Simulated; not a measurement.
SnBi2O4 at 2 levels of theory: results, times and hardware

The system is a crystal of composition SnBi2O4. A run at the r²SCAN level (14 atoms, 6×6×6 k mesh) took 92 s, on 1 thread of an Intel Xeon at 2.5 GHz (Skylake/Cascade Lake). Every run below took under five minutes.

Cell: 14 atoms, space group Fd-3m, edges of 7.150 Å, angles of 60°, 18.46 Å³ per atom. Single points with forces and stress, run with an electronic-structure code. Settings: no spin polarisation. Each one ran with 1 thread of an Intel Xeon at 2.5 GHz (Skylake/Cascade Lake).

Method  Basis        k mesh  Gap (eV)  Pressure (GPa)  Largest force (eV/Å)  Wall time
PBE     PAW, 420 eV  2×2×2   0.45      0.1             0.016                 7.8 s
r²SCAN  PAW, 500 eV  6×6×6   0.61      −3.1            0.114                 92 s

No cost ratio is given, since the runs differ in settings.

The r²SCAN run was launched with:
    dft run input.yaml --threads 1 --pin off --max-ram 2560MiB --backend cpu --events-out ev --progress --plain --runs-dir out

Times are wall-clock times, each measured once on a host shared with other jobs, which makes it rough. The times of the program are those of a development build of December 2026. Gaps are read on the k mesh, which can miss the band edges. The results hold for the settings shown, and need not be converged.
